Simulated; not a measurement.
# The cost of calculations on Rb2Cl

Rb2Cl has 3 atoms, and is taken here with a charge of −1 and with spin multiplicity 3, which need not be its ground state. A run at the PBE0-D4/def2-TZVPD level (112 basis functions) needed 1.0 s, on 4 threads of an AMD EPYC 9B45 (Zen 5).

Neighbour distances: Rb–Rb 4.45 Å, Rb–Cl 3.03 Å. Single points, run with an electronic-structure code. Settings: def2-TZVPD (112 functions); unrestricted; no search from other starts; core potential. Each one ran with 4 threads of an AMD EPYC 9B45 (Zen 5).

| Method | Energy (hartree) | Wall time | Notes |
| --- | --- | --- | --- |
| PBE-D4 | −508.32862 | 0.85 s | started from an earlier run |
| r²SCAN-D4 | −508.51647 | 1.6 s | started from an earlier run |
| PBE0-D4 | −508.36595 | 1.0 s |  |

No ratio to PBE-D4 is drawn for r²SCAN-D4 or PBE0-D4, because of different settings or a start from an earlier run. The highest filled level lies above zero in at least one run, where the extra charge is then held only by the finite basis.

The PBE0-D4 run was launched with `dft run in.yaml --threads 4 --pin off --events-out ev --progress --plain --max-ram 3916MiB`.

Times are wall-clock times, each measured once on a shared host, where other jobs can slow it. The times of the program are those of a development build of December 2026. Results belong to these settings; their convergence is not shown here.
